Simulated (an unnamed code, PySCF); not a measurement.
# Timings for C2H9B2P: CCSD(T) and more

C2H9B2P (SMILES BPB(C)C) has 14 atoms, and is taken here as neutral and with spin multiplicity 1. A run at the CCSD(T)/def2-SVP level (119 basis functions) needed 4.8 s in the unnamed code, on 2 threads of an Intel Xeon 6975P-C (Granite Rapids).

Neighbour distances include: B–P 1.82 to 1.87 Å, B–C 1.57 Å, P–H 1.41 Å, C–H 1.10 to 1.11 Å. NMR calculations, run with PySCF 2.14.0 (with in-house routines). Settings: pcSseg-1 (137 functions); density fitting.

| Method | Mean C shielding (ppm) | Mean H shielding (ppm) | HOMO–LUMO gap (eV) |
| --- | --- | --- | --- |
| KT3 | 169.9 | 28.42 | 3.57 |
| PBE | 166.4 | 28.13 | 3.49 |
| B3LYP | 167.1 | 28.47 | 4.92 |
| PBE0 | 171.6 | 28.25 | 5.29 |

Another geometry was used too. Neighbour distances include: B–P 1.82 to 1.88 Å, B–C 1.58 Å, P–H 1.41 Å, C–H 1.10 to 1.11 Å. Single points, run with the unnamed code. Hardware for each run: 2 threads of an Intel Xeon 6975P-C (Granite Rapids).

| Method | Basis | Energy (hartree) | Correlation energy (hartree) | Wall time | Notes |
| --- | --- | --- | --- | --- | --- |
| MP2 | def2-TZVPP (292 functions) | −471.85963 | −0.71677 | 5.4 s | 9 frozen orbitals |
| CCSD(T) | def2-SVP (119 functions) | −471.56272 | −0.67482 | 4.8 s | 9 frozen orbitals |

No cost ratio is given, since the runs differ in settings.

Another geometry was used too. Neighbour distances include: B–P 1.80 to 1.84 Å, B–C 1.58 Å, P–H 1.38 Å, C–H 1.09 Å. Single point, computed with the unnamed code. Settings: def2-SVP (119 functions); no search from other starts. r²SCAN-D4 took 1.2 s on 2 threads of an Intel Xeon 6975P-C (Granite Rapids). Result: energy −472.36434 hartree.

The CCSD(T)/def2-SVP run was launched with `dft run input.yaml --threads 2 --pin off --max-ram 4350MiB --events-out events.jsonl --progress --plain --runs-dir runs`.

Each time is the wall time of a single run on a host shared with other jobs, which makes it rough. The times of the unnamed code are those of a development build of December 2026. Unless noted, its times include a search for a lower state from other starts. The results hold for the settings shown, and need not be converged.
